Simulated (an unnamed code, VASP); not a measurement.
# HgAsI5 at 2 levels of theory: results, times and hardware

The system is a crystal of composition HgAsI5. A relaxation of cell and atoms at the r²SCAN+rVV10 level (7 atoms, 6×6×6 k mesh) finished in 4.5 h in VASP, with 1 MPI rank on an Intel Xeon.

Starting cell: 7 atoms, space group Immm, edges of 7.945 Å, angles of 139.9°, 109.7° and 84.1°, 41.98 Å³ per atom. Relaxation of cell and atoms, run with VASP 6.6.1. Settings: plane waves to 550 eV with PAW (As, Hg, I); a 6×6×6 k mesh; no spin polarisation. r²SCAN+rVV10 took 4.5 h with 1 MPI rank on an Intel Xeon. Result: relaxed volume 43.21 Å³/atom, no gap.

The time of r²SCAN+rVV10 includes a first relaxation with PBE, which took 78 min.

Starting cell: 7 atoms, space group P1, edges of 7.821, 7.841 and 7.918 Å, angles of 139.6°, 109.4° and 84.4°, 40.98 Å³ per atom. Relaxation of cell and atoms, computed with the unnamed code. Settings: plane waves to 420 eV with PAW; a 4×4×4 k mesh; no spin polarisation. PBEsol result: relaxed volume 42.35 Å³/atom, gap 1.84 eV.

Each step of the r²SCAN+rVV10 run was launched with `mpirun -np 1 vasp_std > vasp.out`.

Times are wall-clock times, each measured once on a host shared with other jobs, which makes it rough. The unnamed code was a development build of December 2026. Gaps are read on the k mesh, which can miss the band edges. Results belong to these settings; their convergence is not shown here.
